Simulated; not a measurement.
# The cost of calculations on CdZn2O3

The system is a crystal of composition CdZn2O3. A run at the HSE06 level (6 atoms, 6×6×6 k mesh) needed 91 s, on one NVIDIA H100 GPU and 2 threads of an AMD EPYC 7R13 (Zen 3).

Cell: 6 atoms, space group I4/mmm, edges of 6.940 Å, angles of 153.6°, 153.6° and 37.6°, 10.97 Å³ per atom. Single points with forces and stress, run with an electronic-structure code. Settings: no spin polarisation.

| Method | Basis | k mesh | Gap (eV) | Pressure (GPa) | Largest force (eV/Å) | Wall time | Hardware | Notes |
| --- | --- | --- | --- | --- | --- | --- | --- | --- |
| PBE | PAW, 420 eV | 12×12×12 | none | 6.7 | 0.085 | 9.6 s | 2 threads, AMD EPYC 7R13 (Zen 3) | also bands on a path and fields on a grid |
| r²SCAN | PAW, 500 eV | 10×10×10 | 0.51 | 0.0 | 0.001 | 18 s | 2 threads, Arm Neoverse V1 |  |
| HSE06 | PAW, 420 eV | 6×6×6 | 1.45 | 0.4 | 0.074 | 91 s | 1 × NVIDIA H100 + 2 threads, AMD EPYC 7R13 (Zen 3) | also bands on a path |

No ratio to PBE is drawn for r²SCAN or HSE06, since the runs differ in hardware and settings.

Starting cell: 6 atoms, space group I4/mmm, edges of 7.039 Å, angles of 153.6°, 153.6° and 37.6°, 11.44 Å³ per atom. Relaxation of cell and atoms, computed with an electronic-structure code. Settings: plane waves to 500 eV with PAW; a 10×10×10 k mesh; no spin polarisation. r²SCAN took 47 s on 2 threads of an AMD EPYC 7R13 (Zen 3). Result: relaxed volume 10.97 Å³/atom, gap 0.51 eV.

The r²SCAN (relaxation) run was launched with `dft run input.yaml --threads 2 --pin off --max-ram 20275MiB --backend cpu --events-out ev --progress --plain --runs-dir out`.

Times are wall-clock times, each measured once on a shared host, where other jobs can slow it. Other jobs may have used the GPU too. The times of the program are those of a development build of December 2026. Gaps are read on the k mesh, which can miss the band edges. Results belong to these settings; their convergence is not shown here.
